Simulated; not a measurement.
Timings for Si2NH4O: HF and r²SCAN

Si2NH4O (SMILES [N]=[SiH]O[SiH3]) has 8 atoms, and is taken here as neutral and with spin multiplicity 2. A run at the r²SCAN-D4/def2-SVP level (84 basis functions) needed 3.3 s, on 2 threads of an Arm Neoverse V1. Every run below took under ten seconds.

Neighbour distances: Si–O 1.62 Å, Si–N 1.62 Å, Si–H 1.45 to 1.46 Å. Single points, run with an electronic-structure code. Settings: unrestricted. Each one ran with 2 threads of an Arm Neoverse V1.

Method     Basis                    Energy (hartree)  Wall time  Notes
r²SCAN-D4  def2-SVP (84 functions)  −710.90992        3.3 s      no search from other starts
HF         STO-3G (32 functions)    −701.04688        0.32 s

No cost ratio is given, since the runs differ in settings. ⟨S²⟩ of the unrestricted determinant reaches 1.28, against 0.75 for a pure spin state.

The r²SCAN-D4/def2-SVP run was launched with:
    dft run input.yaml --threads 2 --pin off --max-ram 4350MiB --events-out events.jsonl --progress --plain --runs-dir runs

Times are wall-clock times, each measured once on a shared host, where other jobs can slow it. The times of the program are those of a development build of December 2026. Unless noted, its times include a search for a lower state from other starts. The results hold for the settings shown, and need not be converged.
